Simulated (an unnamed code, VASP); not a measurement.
# Au2AgCl3: results and run times by method

The system is a crystal of composition Au2AgCl3. A relaxation of cell and atoms at the r²SCAN+rVV10 level (6 atoms, 4×4×6 k mesh) took 85 min in VASP, with 1 MPI rank on an Intel Xeon.

Starting cell: 6 atoms, space group Cmmm, edges of 5.843, 5.843 and 4.492 Å, angles of 90°, 90° and 118.1°, 22.55 Å³ per atom. Relaxation of cell and atoms, run with VASP 6.6.1. Settings: plane waves to 600 eV with PAW (Ag, Au, Cl); a 4×4×6 k mesh; no spin polarisation. r²SCAN+rVV10 took 85 min with 1 MPI rank on an Intel Xeon. Result: relaxed volume 23.08 Å³/atom, gap 0.08 eV.

The time of r²SCAN+rVV10 includes a first step with PBE, which took 81 s.

Starting cell: 12 atoms, space group P1, edges of 7.170, 7.148 and 7.447 Å, angles of 90.1°, 90° and 123.6°, 26.49 Å³ per atom. Relaxation of cell and atoms, run with the unnamed code. Settings: plane waves to 420 eV with PAW; a 4×4×2 k mesh; no spin polarisation; PBEsol. Result: relaxed volume 23.89 Å³/atom, gap 1.63 eV.

Each step of the r²SCAN+rVV10 run was launched with `mpirun -np 1 vasp_std > vasp.out`.

Times are wall-clock times, each measured once on a host shared with other jobs, which makes it rough. Gaps are read on the k mesh, which can miss the band edges. The results hold for the settings shown, and need not be converged.
